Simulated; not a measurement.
# The cost of calculations on W23MoSe48

The system is a supercell of composition W23MoSe48 with a charge of +1 per cell. A run at the HSE06 level (72 atoms, 1×1×1 shifted k mesh) finished in 2.3 min, on one NVIDIA H100 GPU and 4 threads of an AMD EPYC 7R13 (Zen 3), building on an earlier run.

Cell: 72 atoms, edges of 11.258, 11.258 and 12.826 Å, angles of 90°, 90° and 120°, 19.55 Å³ per atom. Single points with forces, run with an electronic-structure code. Settings: spin-polarised; total moment held. Each run used one NVIDIA H100 GPU and 4 threads of an AMD EPYC 7R13 (Zen 3).
- PBE (plane waves to 420 eV with PAW (an earlier set); 2×2×2 shifted mesh; started from an earlier run; also populations, field gradients and analysis of states): 43 s; no gap, largest force 0.097 eV/Å, net moment 1.00 μB
- r²SCAN (plane waves to 500 eV with PAW (an earlier set); 2×2×2 shifted mesh): 39 s; no gap, largest force 0.334 eV/Å, net moment 1.00 μB
- HSE06 (plane waves to 420 eV with PAW (an earlier set); 1×1×1 shifted mesh; started from an earlier run; also populations, field gradients and analysis of states): 2.3 min; largest force 0.560 eV/Å

No ratio to PBE is drawn for r²SCAN or HSE06, since the runs differ in settings. At one k point in this cell, the results of HSE06 may be off.

Each time is the wall time of a single run on a shared host, where other jobs can slow it. Other jobs may have used the GPU too. The times of the program are those of a development build of December 2026. With spin, its times can include a search for a lower state. Results belong to these settings; their convergence is not shown here.
